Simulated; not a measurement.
# Timings for Ca4Se4: PBE, PBE0 and more

Ca4Se4 has 8 atoms, and is taken here with a charge of −1 and with spin multiplicity 2. A run at the PBE0-D4/def2-SVP level (224 basis functions) needed 21 s, on 4 threads of an AMD EPYC 7B13 (Zen 3), building on an earlier run. Every run below took under a minute.

Neighbour distances: Ca–Se 2.66 to 2.86 Å, Ca–Ca 3.53 to 3.70 Å. Single points, run with an electronic-structure code. Settings: def2-SVP (224 functions); unrestricted; no search from other starts; started from an earlier run. Hardware for each run: 4 threads of an AMD EPYC 7B13 (Zen 3).

| Method | Energy (hartree) | Wall time | Notes |
| --- | --- | --- | --- |
| PBE-D4 | −12313.29781 | 11 s | also forces |
| r²SCAN-D4 | −12315.48418 | 25 s |  |
| PBE0-D4 | −12313.78954 | 21 s |  |

No ratio to PBE-D4 is drawn for r²SCAN-D4 or PBE0-D4, since the runs differ in settings.

The PBE0-D4 run was launched with `dft run in.yaml --threads 4 --pin off --events-out ev --progress --plain --max-ram 6963MiB`.

Each time is the wall time of a single run on a shared host, where other jobs can slow it. The times of the program are those of a development build of December 2026. Results belong to these settings; their convergence is not shown here.
